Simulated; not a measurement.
# How long does r²SCAN take for SnBiO2?

The system is a periodic cell of composition SnBiO2. A run at the r²SCAN level (8 atoms, 10×10×2 k mesh) needed 6.3 min, on 1 thread of an Intel Xeon 6975P-C (Granite Rapids).

Cell: 8 atoms, edges of 3.303, 3.303 and 16.913 Å, angles of 86.2°, 90° and 60°, 19.91 Å³ per atom. Single points with forces, stress, bands on a path, DOS, Bader charges, populations and fields on a grid, computed with an electronic-structure code. Settings: a 10×10×2 k mesh; no spin polarisation. Hardware for each run: 1 thread of an Intel Xeon 6975P-C (Granite Rapids).

| Method | Basis | Gap (eV) | Pressure (GPa) | Largest force (eV/Å) | Wall time |
| --- | --- | --- | --- | --- | --- |
| PBE | PAW, 420 eV | none | 0.0 | 0.010 | 3.8 min |
| r²SCAN | PAW, 500 eV | none | −3.9 | 0.489 | 6.3 min |

No cost ratio is given, since the runs differ in settings.

The r²SCAN run was launched with `dft run input.yaml --threads 1 --pin off --max-ram 2560MiB --backend cpu --events-out ev --progress --plain --runs-dir out`.

Each time is the wall time of a single run on a shared host, where other jobs can slow it. The times of the program are those of a development build of December 2026. Results belong to these settings; their convergence is not shown here.
